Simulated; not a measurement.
# C2F6O at 11 levels of theory: results, times and hardware

C2F6O has 9 atoms, and is taken here with a charge of −1 and with spin multiplicity 2. A run at the CCSD(T)/def2-SVP level (126 basis functions) took 77 s, on 8 threads of an Arm Neoverse V2.

Neighbour distances: C–F 1.32 to 1.41 Å, C–O 1.23 Å. No bond of normal length joins CF3 and CF3O, which come within 2.44 Å. Single points, run with an electronic-structure code. Settings: def2-SVP (126 functions); unrestricted. Each one ran with 8 threads of an Arm Neoverse V2.

| Method | Energy (hartree) | Correlation energy (hartree) | Wall time | Notes |
| --- | --- | --- | --- | --- |
| BLYP | −749.84692 | – | 1.2 s |  |
| PBE | −749.21445 | – | 1.1 s |  |
| r²SCAN | −749.61272 | – | 2.7 s |  |
| HF | −746.63888 | – | 0.66 s |  |
| B3LYP | −749.92299 | – | 1.4 s |  |
| PBE0-D4 | −749.21312 | – | 1.6 s |  |
| ωB97M-V | −749.74360 | – | 5.1 s |  |
| B2PLYP | −749.34912 | – | 2.1 s | 9 frozen orbitals |
| MP2 | −748.16511 | −1.52623 | 0.92 s | 9 frozen orbitals |
| RPA@PBE | −748.76280 | −2.22202 | 2.2 s | 9 frozen orbitals |
| CCSD(T) | −748.21476 | −1.57588 | 77 s | 9 frozen orbitals |

No ratio to PBE is drawn for the higher levels, because of different settings or searches for a lower state. MP2 gives 97 % of the correlation energy of CCSD(T).

The CCSD(T) run was launched with `dft run input.yaml --threads 8 --pin off --max-ram 17400MiB --events-out events.jsonl --progress --plain --runs-dir runs`.

Times are wall-clock times, each measured once on a shared host, where other jobs can slow it. The times of the program are those of a development build of December 2026. Unless noted, its times include a search for a lower state from other starts. The results hold for the settings shown, and need not be converged.
